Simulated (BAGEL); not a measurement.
How long does B3LYP take for C3H5S?

C3H5S (SMILES CC=C[S-]) has 9 atoms, and is taken here with a charge of −1 and with spin multiplicity 1. A run at the B3LYP/cc-pVDZ level (85 basis functions) finished in 7.8 s in BAGEL, on 1 thread of an Arm Neoverse V2. Every run below took under ten seconds.

Neighbour distances: C–S 1.71 Å, C–C 1.34 to 1.50 Å, C–H 1.09 Å. Single points, computed with BAGEL 1.2.2. Settings: cc-pVDZ (85 functions); density fitting with qzvpp-jkfit. Hardware for each run: 1 thread of an Arm Neoverse V2.

Method  Energy (hartree)  HOMO–LUMO gap (eV)  Wall time
HF      −514.03597        11.21               1.3 s
B3LYP   −515.54869        5.35                7.8 s
PBE0    −515.24851        5.76                7.5 s

No ratio to HF is drawn for B3LYP or PBE0, because of a very short run. The highest filled level lies above zero in at least one run, where the extra charge is then held only by the finite basis.

The B3LYP run was launched with:
    BAGEL_NUM_THREADS=1 BAGEL dft.json > dft.out

Each time is the wall time of a single run on a host shared with other jobs, which makes it rough. The results hold for the settings shown, and need not be converged.
